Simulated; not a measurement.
# How long does CCSD(T) take for Be2H2O2Cl2?

Be2H2O2Cl2 has 8 atoms, and is taken here as neutral and with spin multiplicity 1. A run at the CCSD(T)/def2-TZVPP level (212 basis functions) needed 1.9 min, on 2 threads of an Intel Xeon Platinum 8488C (Sapphire Rapids), building on an earlier run. Every run below took under five minutes.

Neighbour distances: Be–Cl 1.86 Å, Be–O 1.60 Å, Be–Be 2.27 Å, O–H 0.96 Å. Single points, computed with an electronic-structure code. Settings: no search from other starts. Each one ran with 2 threads of an Intel Xeon Platinum 8488C (Sapphire Rapids).

| Method | Basis | Energy (hartree) | Correlation energy (hartree) | HOMO–LUMO gap (eV) | Wall time | Notes |
| --- | --- | --- | --- | --- | --- | --- |
| BLYP-D4 | def2-TZVP (186 functions) | −1101.96473 | – | 5.66 | 2.4 s | started from an earlier run |
| PBE-D4 | def2-TZVP (186 functions) | −1101.39412 | – | 5.86 | 2.4 s | started from an earlier run; also forces |
| B97M-V | def2-TZVP (186 functions) | −1101.75592 | – | 6.44 | 6.0 s | started from an earlier run |
| r²SCAN-D4 | def2-TZVP (186 functions) | −1101.84711 | – | 6.87 | 3.1 s | started from an earlier run |
| HF | STO-3G (40 functions) | −1087.35097 | – | 17.43 | 0.20 s |  |
| PBE0-D4 | def2-TZVP (186 functions) | −1101.48306 | – | 7.98 | 2.6 s | started from an earlier run |
| r²SCANh-D4 | def2-TZVP (186 functions) | −1101.83610 | – | 7.57 | 4.4 s | started from an earlier run |
| ωB97M-V | def2-TZVP (186 functions) | −1101.89922 | – | 11.18 | 7.5 s | started from an earlier run |
| PBE-QIDH | def2-TZVP (186 functions) | −1101.30227 | – | – | 5.5 s | 12 frozen orbitals; started from an earlier run |
| MP2 | def2-TZVP (186 functions) | −1100.61570 | −0.98900 | – | 2.5 s | 12 frozen orbitals; started from an earlier run |
| RPA@PBE | def2-TZVP (186 functions) | −1101.15149 | −1.57712 | – | 4.3 s | 12 frozen orbitals; started from an earlier run |
| CCSD(T) | def2-TZVPP (212 functions) | −1100.71302 | −1.08236 | – | 1.9 min | 12 frozen orbitals; started from an earlier run |

No ratio to PBE-D4/def2-TZVP is drawn for the higher levels, since the runs differ in settings.

The CCSD(T)/def2-TZVPP run was launched with `dft run in.yaml --threads 2 --pin off --events-out ev --progress --plain --max-ram 4352MiB`.

Each time is the wall time of a single run on a host shared with other jobs, which makes it rough. The program was a development build of December 2026, and later builds may differ in speed. The results hold for the settings shown, and need not be converged.
